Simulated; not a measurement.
The cost of calculations on CH5OSi

CH5OSi has 8 atoms, and is taken here with a charge of +1 and with spin multiplicity 1. A run at the CCSD(T)/def2-TZVPP level (174 basis functions) finished in 52 s, on 2 threads of an AMD EPYC. Every run below took under a minute.

Neighbour distances include: Si–O 1.82 Å, C–O 1.48 Å, Si–H 1.51 Å, O–H 0.97 Å. Single points, run with an electronic-structure code. Settings: def2-TZVPP (174 functions). Hardware for each run: 2 threads of an AMD EPYC.

Method     Energy (hartree)  Correlation energy (hartree)  HOMO–LUMO gap (eV)  Wall time  Notes
PBE-D4     −405.27903        –                             –                   4.5 s
r²SCAN-D4  −405.46805        –                             –                   8.1 s
B3LYP-D4   −405.60059        –                             –                   5.5 s
PBE0-D4    −405.31216        –                             4.81                6.0 s
ωB97M-V    −405.49896        –                             –                   14 s
CCSD(T)    −404.90597        −0.56303                      –                   52 s       7 frozen orbitals

With matching settings and hardware, r²SCAN-D4 took about 1.8 times as long as PBE-D4, ωB97M-V about 3.0 times and CCSD(T) about 12 times.

The CCSD(T) run was launched with:
    dft run in.yaml --threads 2 --pin off --events-out ev --progress --plain --max-ram 4352MiB

Times are wall-clock times, each measured once on a host shared with other jobs, which makes it rough. The program was a development build of December 2026, and later builds may differ in speed. Unless noted, its times include a search for a lower state from other starts. The results hold for the settings shown, and need not be converged.
